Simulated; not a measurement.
The cost of calculations on CMgNSi

CMgNSi (SMILES [C]1[N][Mg][Si]1) has 4 atoms, and is taken here as neutral and with spin multiplicity 2. A run at the r²SCAN-D4/def2-SVP level (64 basis functions) finished in 7.5 s, on 1 thread of an Intel Xeon at 2.5 GHz (Skylake/Cascade Lake). Every run below took under ten seconds.

Neighbour distances: Mg–Si 2.48 Å, Si–C 1.93 Å, Mg–N 2.11 Å, C–N 1.19 Å. Single points, run with an electronic-structure code. Settings: unrestricted. Each one ran with 1 thread of an Intel Xeon at 2.5 GHz (Skylake/Cascade Lake).

Method     Basis                    Energy (hartree)  Wall time  Notes
r²SCAN-D4  def2-SVP (64 functions)  −581.98838        7.5 s      no search from other starts
HF         STO-3G (28 functions)    −573.72169        4.8 s

No cost ratio is given, since the runs differ in settings. ⟨S²⟩ of the unrestricted determinant reaches 1.75, against 0.75 for a pure spin state. A busy host probably lengthened the run of HF/STO-3G.

The r²SCAN-D4/def2-SVP run was launched with:
    dft run input.yaml --threads 1 --pin off --max-ram 2610MiB --events-out events.jsonl --progress --plain --runs-dir runs

Times are wall-clock times, each measured once on a host shared with other jobs, which makes it rough. The program was a development build of December 2026, and later builds may differ in speed. Unless noted, its times include a search for a lower state from other starts. Results belong to these settings; their convergence is not shown here.
